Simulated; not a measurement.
# Timings for C2H2F: r²SCAN, CCSD(T) and more

C2H2F (SMILES [C]1C[F+]1) has 5 atoms, and is taken here with a charge of +1 and with spin multiplicity 1. A run at the CCSD(T)/def2-TZVPP level (121 basis functions) took 11 s, on 2 threads of an Intel Xeon at 2.5 GHz (Skylake/Cascade Lake). Every run below took under a minute.

Neighbour distances: C–F 1.37 to 1.50 Å, C–C 1.39 Å, C–H 1.10 Å. Single points, run with an electronic-structure code. Each one ran with 2 threads of an Intel Xeon at 2.5 GHz (Skylake/Cascade Lake).
- r²SCAN-D4 (def2-SVP, 52 functions; no search from other starts): 1.9 s; energy −176.45251 hartree
- HF (STO-3G, 17 functions): 0.54 s; energy −173.54222 hartree

No cost ratio is given, since the runs differ in settings.

Another geometry was used too. Neighbour distances: C–F 1.48 to 1.59 Å, C–C 1.45 Å, C–H 1.09 Å. Single point, computed with an electronic-structure code. Settings: def2-TZVPP (121 functions). CCSD(T) (3 frozen orbitals) took 11 s on 2 threads of an Intel Xeon at 2.5 GHz (Skylake/Cascade Lake). Result: energy −176.45681 hartree, correlation energy −0.56748 hartree.

The CCSD(T)/def2-TZVPP run was launched with `dft run input.yaml --threads 2 --pin off --max-ram 4350MiB --events-out events.jsonl --progress --plain --runs-dir runs`.

Times are wall-clock times, each measured once on a shared host, where other jobs can slow it. The times of the program are those of a development build of December 2026. Unless noted, its times include a search for a lower state from other starts. The results hold for the settings shown, and need not be converged.
